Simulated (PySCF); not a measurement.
# How long does PBE0 take for C6H5NO2?

C6H5NO2 (SMILES N#CC1=CCC1OC=O) has 14 atoms, and is taken here as neutral and with spin multiplicity 1. A TDDFT calculation at the PBE0/def2-SVPD level (226 basis functions) finished in 34 s in PySCF, on 1 thread of an AMD EPYC 7R13 (Zen 3).

Neighbour distances: C–O 1.19 to 1.42 Å, C–N 1.15 Å, C–C 1.34 to 1.55 Å, C–H 1.07 to 1.10 Å. TDDFT calculations with polarisability, computed with PySCF 2.14.0 (with in-house routines). Settings: density fitting. Each one ran with 1 thread of an AMD EPYC 7R13 (Zen 3).
- KT3 (pcSseg-1, 178 functions; 3 singlets and 5 triplets): 29 s; lowest singlet excitation 4.46 eV, HOMO–LUMO gap 4.29 eV
- PBE0 (def2-SVPD, 226 functions; 6 singlets and 2 triplets; also fields on a grid): 34 s; lowest singlet excitation 5.84 eV, HOMO–LUMO gap 6.37 eV

No ratio is drawn from the two times, since the runs differ in settings.

Times are wall-clock times, each measured once on a shared host, where other jobs can slow it. Results belong to these settings; their convergence is not shown here.
